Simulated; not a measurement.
Timings for TaMo17HS36: PBE, HSE06 and more

The system is a supercell of composition TaMo17HS36 with a charge of +1 per cell. A run at the HSE06 level (55 atoms, 1×1×1 shifted k mesh) finished in 68 s, on one NVIDIA H100 GPU and 2 threads of an AMD EPYC 7R13 (Zen 3), building on an earlier run. Every run below took under five minutes.

Cell: 55 atoms, edges of 9.367, 9.367 and 12.083 Å, angles of 90°, 90° and 120°, 16.69 Å³ per atom. Single points with forces, computed with an electronic-structure code. Settings: a 1×1×1 shifted k mesh; spin-polarised; total moment held. Each one ran with one NVIDIA H100 GPU and 2 threads of an AMD EPYC 7R13 (Zen 3).

Method  Basis                         Gap (eV)  Largest force (eV/Å)  Net moment (μB)  Wall time  Notes
PBE     PAW (an earlier set), 550 eV  0.06      0.011                 1.00             3.6 s
r²SCAN  PAW (an earlier set), 500 eV  0.10      0.265                 1.00             16 s
HSE06   PAW (an earlier set), 420 eV  –         0.587                 –                68 s       started from an earlier run; also populations, field gradients and analysis of states

No ratio to PBE is drawn for r²SCAN or HSE06, since the runs differ in settings. At one k point in this cell, the results of HSE06 may be off.

Times are wall-clock times, each measured once on a host shared with other jobs, which makes it rough. Other jobs may have used the GPU too. The times of the program are those of a development build of December 2026. With spin, its times can include a search for a lower state. Gaps lie between the cell's highest filled and lowest empty level on the k mesh. The 1×1×1 mesh is coarse, and a denser one would cost more. Results belong to these settings; their convergence is not shown here.
